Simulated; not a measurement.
# PNH6O2 at 2 levels of theory: results, times and hardware

The system is a crystal of composition PNH6O2. A run at the r²SCAN level (20 atoms, 5×5×8 k mesh) needed 63 s, on 1 thread of an Intel Xeon Platinum 8259CL (Cascade Lake). Every run below took under five minutes.

Cell: 20 atoms, space group Cmme, edges of 6.944, 6.944 and 4.050 Å, angles of 90°, 90° and 113.4°, 8.96 Å³ per atom. Single points with forces, stress, populations and field gradients, computed with an electronic-structure code. Settings: a 5×5×8 k mesh; no spin polarisation. Each run used 1 thread of an Intel Xeon Platinum 8259CL (Cascade Lake).
- PBE (plane waves to 420 eV with PAW): 31 s; gap 5.08 eV, pressure 0.2 GPa, largest force 0.144 eV/Å
- r²SCAN (plane waves to 500 eV with PAW; also fields on a grid): 63 s; gap 5.58 eV, pressure −3.4 GPa, largest force 0.681 eV/Å

No ratio is drawn from the two times, since the runs differ in settings.

The r²SCAN run was launched with `dft run input.yaml --threads 1 --pin off --max-ram 2560MiB --backend cpu --events-out ev --progress --plain --runs-dir out`.

Times are wall-clock times, each measured once on a host shared with other jobs, which makes it rough. The program was a development build of December 2026, and later builds may differ in speed. Gaps are read on the k mesh, which can miss the band edges. The results hold for the settings shown, and need not be converged.
